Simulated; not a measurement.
How long does CAM-B3LYP take for AlGeN2H5?

AlGeN2H5 (SMILES [NH2][Al]1[NH][GeH2]1) has 9 atoms, and is taken here as neutral and with spin multiplicity 1. A geometry optimisation at the CAM-B3LYP-D4/def2-SVP level (103 basis functions) took 35 s, on 1 thread of an Arm Neoverse V2.

Neighbour distances at the start include: Al–Ge 2.37 Å, Ge–N 1.94 Å, Al–N 1.78 Å, Ge–H 1.57 Å. Geometry optimisation, computed with an electronic-structure code. Settings: def2-SVP (103 functions). CAM-B3LYP-D4 took 35 s on 1 thread of an Arm Neoverse V2. Result: energy −2431.62686 hartree, dipole 2.59 D.

Neighbour distances at the start include: Al–Ge 2.39 Å, Ge–N 1.79 Å, Al–N 1.86 to 1.87 Å, Ge–H 1.55 to 1.61 Å. Geometry optimisation, run with an electronic-structure code. Settings: def2-SVP (103 functions). HF took 31 s on 1 thread of an AMD EPYC 7B13 (Zen 3). Result: energy −2428.69519 hartree, dipole 2.61 D.

The CAM-B3LYP-D4 run was launched with:
    dft run input.yaml --threads 1 --pin off --max-ram 2560MiB --backend cpu --events-out ev --progress --plain --runs-dir out

Each time is the wall time of a single run on a host shared with other jobs, which makes it rough. The times of the program are those of a development build of December 2026. Unless noted, its times include a search for a lower state from other starts. The results hold for the settings shown, and need not be converged.
